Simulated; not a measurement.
CH2ISi2: results and run times by method

CH2ISi2 (SMILES [SiH]=C=[SiH]I) has 6 atoms, and is taken here as neutral and with spin multiplicity 2. A run at the r²SCAN-D4/def2-SVP level (86 basis functions) needed 3.9 s, on 2 threads of an Arm Neoverse V1.

Neighbour distances: Si–I 2.51 Å, Si–C 1.75 to 1.77 Å, Si–H 1.46 to 1.47 Å. Single points, run with an electronic-structure code. Settings: unrestricted. Each run used 2 threads of an Arm Neoverse V1.

Method     Basis                    Energy (hartree)  Wall time  Notes
r²SCAN-D4  def2-SVP (86 functions)  −915.70250        3.9 s      no search from other starts; core potential
HF         STO-3G (52 functions)    −7460.31139       3.0 s

No cost ratio is given, since the runs differ in settings. ⟨S²⟩ of the unrestricted determinant reaches 2.13, against 0.75 for a pure spin state.

The r²SCAN-D4/def2-SVP run was launched with:
    dft run input.yaml --threads 2 --pin off --max-ram 4350MiB --events-out events.jsonl --progress --plain --runs-dir runs

Times are wall-clock times, each measured once on a shared host, where other jobs can slow it. The times of the program are those of a development build of December 2026. Unless noted, its times include a search for a lower state from other starts. The results hold for the settings shown, and need not be converged.
